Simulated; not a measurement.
Timings for CClGa: PBE, full CI and more

CClGa has 3 atoms, and is taken here as neutral and with spin multiplicity 3, which need not be its ground state. A run at the full CI/STO-3G level (32 basis functions) took 1.9 s, on 1 thread of an Intel Xeon Platinum 8488C (Sapphire Rapids). Every run below took under a minute.

Neighbour distances: Ga–Cl 2.12 Å, Ga–C 1.92 Å. Single points, run with an electronic-structure code. Each one ran with 1 thread of an Intel Xeon Platinum 8488C (Sapphire Rapids).

Method    Basis                   Energy (hartree)  Correlation energy (hartree)  Dipole (D)  Wall time  Notes
PBE       cc-pVDZ (59 functions)  −2422.47103       –                             –           1.8 s      unrestricted
r²SCAN    cc-pVDZ (59 functions)  −2422.93462       –                             1.48        4.3 s      unrestricted; also forces
HF        cc-pVDZ (59 functions)  −2420.48243       –                             –           4.7 s      unrestricted
B3LYP     cc-pVDZ (59 functions)  −2423.06061       –                             –           2.1 s      unrestricted
BHLYP     cc-pVDZ (59 functions)  −2422.94835       –                             –           2.4 s      unrestricted
ωB97X-V   cc-pVDZ (59 functions)  −2422.72608       –                             –           6.5 s      unrestricted
B2PLYP    cc-pVDZ (59 functions)  −2422.39358       –                             –           3.0 s      20 frozen orbitals; unrestricted
MP2       cc-pVDZ (59 functions)  −2420.76770       −0.28540                      –           10 s       15 frozen orbitals; unrestricted; density fitting
RPA@PBE   cc-pVDZ (59 functions)  −2420.91673       −0.47564                      –           2.3 s      20 frozen orbitals; unrestricted
CCSD(T)   cc-pVDZ (59 functions)  −2420.79405       −0.31162                      –           25 s       20 frozen orbitals; unrestricted; also forces
CCSDT(Q)  cc-pVDZ (59 functions)  −2420.79722       −0.31479                      –           57 s       20 frozen orbitals; unrestricted
full CI   STO-3G (32 functions)   −2392.81818       –                             –           1.9 s      20 frozen orbitals; restricted open-shell; no search from other starts

No ratio to PBE/cc-pVDZ is drawn for the higher levels, because of different settings or searches for a lower state. CCSDT(Q)/cc-pVDZ lies 3.17 millihartree below CCSD(T)/cc-pVDZ.

The full CI/STO-3G run was launched with:
    dft run in.yaml --threads 1 --pin off --events-out ev --progress --plain --max-ram 2393MiB

Times are wall-clock times, each measured once on a host shared with other jobs, which makes it rough. The times of the program are those of a development build of December 2026. Unless noted, its times include a search for a lower state from other starts. Results belong to these settings; their convergence is not shown here.
